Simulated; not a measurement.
# How long does CCSD(T) take for Si3H7?

Si3H7 has 10 atoms, and is taken here with a charge of +1 and with spin multiplicity 1. A run at the CCSD(T)/def2-TZVPP level (224 basis functions) took 50 s, on 2 threads of an Arm Neoverse V2.

Neighbour distances: Si–Si 2.22 to 2.23 Å, Si–H 1.48 to 1.49 Å, H–H 0.75 Å. No bond of normal length joins Si3H5 and H2, which come within 2.69 Å. Single points, run with an electronic-structure code. Settings: def2-TZVPP (224 functions). Each run used 2 threads of an Arm Neoverse V2.
- PBE-D4: 2.5 s; energy −871.88669 hartree
- r²SCAN-D4: 5.0 s; energy −872.25205 hartree
- B3LYP-D4: 3.2 s; energy −872.41862 hartree
- PBE0-D4: 3.8 s; energy −871.96898 hartree, HOMO–LUMO gap 4.36 eV
- ωB97M-V: 11 s; energy −872.24317 hartree
- CCSD(T) (15 frozen orbitals): 50 s; energy −870.98472 hartree, correlation energy −0.45101 hartree

With matching settings and hardware, r²SCAN-D4 took about 2.0 times as long as PBE-D4, ωB97M-V about 4.4 times and CCSD(T) about 20 times.

The CCSD(T) run was launched with `dft run in.yaml --threads 2 --pin off --events-out ev --progress --plain --max-ram 4352MiB`.

Times are wall-clock times, each measured once on a host shared with other jobs, which makes it rough. The program was a development build of December 2026, and later builds may differ in speed. Unless noted, its times include a search for a lower state from other starts. Results belong to these settings; their convergence is not shown here.
